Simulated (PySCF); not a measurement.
# Timings for C7H9F: revPBE and PBE0

C7H9F (SMILES CC12C3CC1(F)CC32) has 17 atoms, and is taken here as neutral and with spin multiplicity 1. An NMR calculation at the PBE0/pcSseg-1 level (181 basis functions) needed 25 s in PySCF, on 1 thread of an Arm Neoverse V2. Every run below took under a minute.

Neighbour distances: C–F 1.36 Å, C–C 1.49 to 1.56 Å, C–H 1.08 to 1.09 Å. NMR calculations, run with PySCF 2.14.0 (with in-house routines). Settings: density fitting. Each run used 1 thread of an Arm Neoverse V2.
- revPBE (MINI, 49 functions): 13 s; mean C shielding 185.1 ppm, mean H shielding 28.76 ppm, HOMO–LUMO gap 8.68 eV
- PBE0 (pcSseg-1, 181 functions; also field gradients): 25 s; mean C shielding 148.0 ppm, mean H shielding 29.86 ppm, HOMO–LUMO gap 8.71 eV

No cost ratio is given, since the runs differ in settings.

Times are wall-clock times, each measured once on a host shared with other jobs, which makes it rough. Results belong to these settings; their convergence is not shown here.
